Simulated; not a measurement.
# What ωB97X-V and HSE06 cost for C6H4N2

C6H4N2 has 12 atoms, and is taken here with a charge of −1 and with spin multiplicity 2. A run at the HSE06-D4/pcseg-2 level (296 basis functions) needed 13 s, on one NVIDIA H100 GPU and 2 threads of an AMD EPYC 7R13 (Zen 3). Every run below took under a minute.

Neighbour distances: C–N 1.15 to 1.33 Å, C–C 1.39 to 1.43 Å, C–H 1.08 to 1.09 Å. Single point, run with an electronic-structure code. Settings: def2-mTZVPP (182 functions); restricted open-shell; density fitting. ωB97X-V took 27 s on 2 threads of an AMD EPYC 7R13 (Zen 3). Result: energy −340.53419 hartree.

Another geometry was used too. Neighbour distances: C–N 1.22 to 1.50 Å, C–C 1.13 to 1.63 Å, C–H 0.87 to 1.33 Å. The geometry need not be a minimum. Single point with forces, run with an electronic-structure code. Settings: pcseg-2 (296 functions); unrestricted. HSE06-D4 took 13 s on one NVIDIA H100 GPU and 2 threads of an AMD EPYC 7R13 (Zen 3). Result: energy −339.96733 hartree.

The HSE06-D4/pcseg-2 run was launched with `dft run in.yaml --threads 2 --pin off --events-out ev --progress --plain --max-ram 22528MiB --backend cuda --devices 0, --max-vram 18GiB`.

Times are wall-clock times, each measured once on a host shared with other jobs, which makes it rough. Other jobs may have used the GPU too. The times of the program are those of a development build of December 2026. Unless noted, its times include a search for a lower state from other starts. Results belong to these settings; their convergence is not shown here.
